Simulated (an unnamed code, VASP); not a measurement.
# How long does r²SCAN take for RbSiBiS4?

The system is a periodic cell of composition RbSiBiS4. A run at the r²SCAN level (28 atoms, 5×4×2 k mesh) finished in 7.5 min in VASP, on one NVIDIA H100 GPU and 4 MPI ranks on an AMD EPYC 7R13 (Zen 3).

Cell: 28 atoms, space group P2_1/c, edges of 6.471, 6.800 and 17.906 Å, angles of 90°, 108.9° and 90°, 26.63 Å³ per atom. Single point with forces, stress and field gradients, run with VASP 6.6.1. Settings: plane waves to 440 eV with PAW (Bi_d, Rb_sv, S, Si); a 5×4×2 k mesh; no spin polarisation. r²SCAN took 7.5 min on one NVIDIA H100 GPU and 4 MPI ranks on an AMD EPYC 7R13 (Zen 3). Result: gap 2.38 eV, pressure −0.3 GPa, largest force 0.253 eV/Å.

The time of r²SCAN includes a first step with PBE, which took 3.2 min. A busy host probably lengthened the run of r²SCAN.

Starting cell: 28 atoms, space group P2_1/c, edges of 6.471, 6.800 and 17.906 Å, angles of 90°, 108.9° and 90°, 26.63 Å³ per atom. Relaxation of the atoms, computed with the unnamed code. Further output: populations and field gradients. Settings: plane waves to 420 eV with PAW; a 5×4×2 k mesh; no spin polarisation; PBE. Result: gap 2.08 eV.

Each step of the r²SCAN run was launched with `mpirun -np 4 vasp_std > vasp.out`.

Times are wall-clock times, each measured once on a host shared with other jobs, which makes it rough. Other jobs may have used the GPU too. The unnamed code was a development build of December 2026. Gaps are read on the k mesh, which can miss the band edges. Results belong to these settings; their convergence is not shown here.
